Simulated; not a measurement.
# Mg2LuMn3S8 at 2 levels of theory: results, times and hardware

The system is a crystal of composition Mg2LuMn3S8. A run at the r²SCAN level (14 atoms, 6×6×6 k mesh) needed 9.8 min, on 1 thread of an Arm Neoverse V2. Every run below took under ten minutes.

Cell: 14 atoms, space group R-3m, edges of 7.425 Å, angles of 59.4°, 20.40 Å³ per atom. Single points with forces, stress, populations and field gradients, computed with an electronic-structure code. Settings: a 6×6×6 k mesh; spin-polarised. Each run used 1 thread of an Arm Neoverse V2.
- PBE (plane waves to 420 eV with PAW; also fields on a grid): 5.2 min; no gap, pressure 0.4 GPa, largest force 0.208 eV/Å, net moment 12.00 μB
- r²SCAN (plane waves to 500 eV with PAW): 9.8 min; no gap, pressure 0.2 GPa, largest force 0.061 eV/Å, net moment 12.00 μB

No cost ratio is given, since the runs differ in settings.

The r²SCAN run was launched with `dft run input.yaml --threads 1 --pin off --max-ram 3072MiB --backend cpu --events-out ev --progress --plain --runs-dir out`.

Each time is the wall time of a single run on a shared host, where other jobs can slow it. The program was a development build of December 2026, and later builds may differ in speed. With spin, its times can include a search for a lower state. Results belong to these settings; their convergence is not shown here.
